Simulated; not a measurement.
# How long does CCSD(T) take for C3H7BSSi?

C3H7BSSi (SMILES S=CCB1C[SiH2]1) has 13 atoms, and is taken here as neutral and with spin multiplicity 1. A run at the CCSD(T)/def2-TZVPP level (306 basis functions) needed 7.7 min, on 4 threads of an Intel Xeon at 2.6 GHz. Every run below took under ten minutes.

Neighbour distances include: C–S 1.61 Å, Si–C 1.96 Å, B–Si 1.93 Å, C–C 1.48 Å. Single points, run with an electronic-structure code. Each run used 4 threads of an Intel Xeon at 2.6 GHz.

| Method | Basis | Energy (hartree) | Correlation energy (hartree) | HOMO–LUMO gap (eV) | Dipole (D) | Wall time | Notes |
| --- | --- | --- | --- | --- | --- | --- | --- |
| PBE-D4 | def2-TZVPP (306 functions) | −830.54442 | – | 2.24 | 2.99 | 3.2 s | also forces |
| r²SCAN-D4 | def2-TZVPP (306 functions) | −830.91491 | – | 2.58 | 3.16 | 5.5 s | also forces |
| B3LYP-D4 | def2-TZVPP (306 functions) | −831.12054 | – | 3.95 | 3.03 | 6.5 s | also forces |
| PBE0-D4 | def2-TZVPP (306 functions) | −830.62251 | – | 4.37 | – | 3.7 s |  |
| ωB97X-V | def2-TZVPP (306 functions) | −830.90630 | – | 8.95 | – | 9.0 s |  |
| B2PLYP | def2-TZVPP (306 functions) | −830.66802 | – | – | – | 8.0 s | 14 frozen orbitals |
| MP2 | def2-QZVPP (578 functions) | −829.77930 | −0.94534 | – | – | 37 s | 14 frozen orbitals |
| CCSD(T) | def2-TZVPP (306 functions) | −829.79982 | −0.99215 | – | – | 7.7 min | 14 frozen orbitals |

With matching settings and hardware, r²SCAN-D4/def2-TZVPP took about 1.7 times as long as PBE-D4/def2-TZVPP, and B3LYP-D4/def2-TZVPP about 2.1 times. No ratio to PBE-D4/def2-TZVPP is drawn for the other higher levels, since the runs differ in settings.

The CCSD(T)/def2-TZVPP run was launched with `dft run in.yaml --threads 4 --pin off --events-out ev --progress --plain --max-ram 10444MiB`.

Each time is the wall time of a single run on a host shared with other jobs, which makes it rough. The program was a development build of December 2026, and later builds may differ in speed. Unless noted, its times include a search for a lower state from other starts. The results hold for the settings shown, and need not be converged.
